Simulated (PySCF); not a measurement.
# C4H3FSSi: results and run times by method

C4H3FSSi (SMILES C#C[SiH](F)C=C=S) has 10 atoms, and is taken here as neutral and with spin multiplicity 1. An NMR calculation at the B3LYP/pcSseg-1 level (148 basis functions) needed 13 s in PySCF, on 1 thread of an Arm Neoverse V1.

Neighbour distances include: Si–F 1.63 Å, C–S 1.55 Å, Si–C 1.82 to 1.85 Å, C–C 1.22 to 1.31 Å. NMR calculations, computed with PySCF 2.14.0 (with in-house routines). Settings: pcSseg-1 (148 functions); density fitting. Each one ran with 1 thread of an Arm Neoverse V1.

| Method | Mean C shielding (ppm) | Mean H shielding (ppm) | HOMO–LUMO gap (eV) | Wall time |
| --- | --- | --- | --- | --- |
| B97-D | 67.6 | 27.54 | 2.81 | 20 s |
| OPBE | 74.0 | 27.20 | 2.83 | 20 s |
| B3LYP | 59.3 | 27.52 | 4.29 | 13 s |
| LC-ωPBE | 62.1 | 27.41 | 9.38 | 26 s |
| PBE0 | 64.1 | 27.28 | 4.70 | 13 s |

At the same numerical settings on the same kind of machine, PBE0 took about 0.64 times as long as B97-D. A ratio under one can come from fewer iterations or a quieter host.

Each time is the wall time of a single run on a host shared with other jobs, which makes it rough. The results hold for the settings shown, and need not be converged.
